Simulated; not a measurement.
# The cost of calculations on Hg6Te6

Hg6Te6 has 12 atoms, and is taken here as neutral and with spin multiplicity 3, which need not be its ground state. A run at the r²SCAN-D4/def2-SVP level (348 basis functions) needed 5.9 min, on 4 threads of an Arm Neoverse V1, building on an earlier run. Every run below took under ten minutes.

Neighbour distances: Hg–Hg 2.91 to 3.26 Å, Hg–Te 2.69 to 3.22 Å, Te–Te 2.71 to 2.91 Å. No bond of normal length joins Hg5Te6 and Hg, which come within 3.39 Å. Single points, run with an electronic-structure code. Settings: def2-SVP (348 functions); unrestricted; no search from other starts; core potential. Each one ran with 4 threads of an Arm Neoverse V1.
- PBE-D4: 55 s; energy −2529.58052 hartree
- r²SCAN-D4 (started from an earlier run): 5.9 min; energy −2530.38991 hartree

No ratio is drawn from the two times, since the runs differ in settings.

The r²SCAN-D4 run was launched with `dft run in.yaml --threads 4 --pin off --events-out ev --progress --plain --max-ram 6963MiB`.

Each time is the wall time of a single run on a shared host, where other jobs can slow it. The program was a development build of December 2026, and later builds may differ in speed. Results belong to these settings; their convergence is not shown here.
